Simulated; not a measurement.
# CH7BrSi2 at 4 levels of theory: results, times and hardware

CH7BrSi2 (SMILES C[SiH]([SiH3])Br) has 11 atoms, and is taken here as neutral and with spin multiplicity 1. A run at the CCSD(T)/def2-SVP level (117 basis functions) finished in 16 s, on 2 threads of an Arm Neoverse V1. Every run below took under a minute.

Neighbour distances include: Si–Br 2.26 Å, Si–Si 2.34 Å, Si–C 1.87 Å, Si–H 1.49 to 1.50 Å. Single points, run with an electronic-structure code. Each one ran with 2 threads of an Arm Neoverse V1.
- MP2 (def2-TZVPP, 261 functions; 20 frozen orbitals): 11 s; energy −3193.02584 hartree, correlation energy −0.70547 hartree
- CCSD(T) (def2-SVP, 117 functions; 20 frozen orbitals): 16 s; energy −3192.40116 hartree, correlation energy −0.64831 hartree

No cost ratio is given, since the runs differ in settings.

Neighbour distances at the start include: Si–Br 2.29 Å, Si–Si 2.34 Å, Si–C 1.88 Å, Si–H 1.49 to 1.50 Å. Geometry optimisation, computed with an electronic-structure code. Settings: def2-SVP (117 functions). PBE0-D4 took 33 s on 2 threads of an AMD EPYC 7B13 (Zen 3). Result: energy −3194.39834 hartree, dipole 1.93 D.

Another geometry was used too. Neighbour distances include: Si–Br 2.25 Å, Si–Si 2.32 Å, Si–C 1.90 Å, Si–H 1.46 to 1.47 Å. Single point, run with an electronic-structure code. Settings: def2-SVP (117 functions); no search from other starts. r²SCAN-D4 took 2.7 s on 2 threads of an Arm Neoverse V1. Result: energy −3194.89423 hartree.

The CCSD(T)/def2-SVP run was launched with `dft run input.yaml --threads 2 --pin off --max-ram 4350MiB --events-out events.jsonl --progress --plain --runs-dir runs`.

Each time is the wall time of a single run on a host shared with other jobs, which makes it rough. The program was a development build of December 2026, and later builds may differ in speed. Unless noted, its times include a search for a lower state from other starts. Results belong to these settings; their convergence is not shown here.
